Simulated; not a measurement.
# How long does HSE06 take for Al32P31F?

The system is a supercell of composition Al32P31F with a charge of +1 per cell. A run at the HSE06 level (64 atoms, 1×1×1 shifted k mesh) took 20 s, on one NVIDIA GB200 GPU and 8 threads of an Arm Neoverse V2. Every run below took under a minute.

Cell: 64 atoms, edges of 10.940 Å, angles of 90°, 20.46 Å³ per atom. Single points with forces, populations and analysis of states, computed with an electronic-structure code. Settings: plane waves to 420 eV with PAW; a 1×1×1 shifted k mesh; spin-polarised; symmetry off.

| Method | Gap (eV) | Largest force (eV/Å) | Net moment (μB) | Wall time | Hardware |
| --- | --- | --- | --- | --- | --- |
| LDA | 0.30 | 0.092 | 1.00 | 8.0 s | 1 × NVIDIA H100 + 2 threads, AMD EPYC 7R13 (Zen 3) |
| PBE | 0.53 | 0.097 | 1.00 | 12 s | 1 × NVIDIA H100 + 2 threads, AMD EPYC 7R13 (Zen 3) |
| HSE06 | 1.01 | 0.148 | 1.00 | 20 s | 1 × NVIDIA GB200 + 8 threads, Arm Neoverse V2 |
| PBE0 | 1.69 | 0.159 | 1.00 | 57 s | 1 × NVIDIA H100 + 2 threads, AMD EPYC 7R13 (Zen 3) |

No ratio to PBE is drawn for HSE06 or PBE0, because of different hardware or searches for a lower state. From PBE to HSE06 the gap goes from 0.53 to 1.01 eV.

The HSE06 run was launched with `dft run in.yaml --threads 8 --pin off --max-ram 118750MiB --runs-dir r --events-out ev --progress --plain --backend cuda --devices 0, --max-vram 170GiB`.

Times are wall-clock times, each measured once on a host shared with other jobs, which makes it rough. Other jobs may have used the GPU too. The program was a development build of December 2026, and later builds may differ in speed. With spin, its times can include a search for a lower state. Gaps lie between the cell's highest filled and lowest empty level on the k mesh. The results hold for the settings shown, and need not be converged.
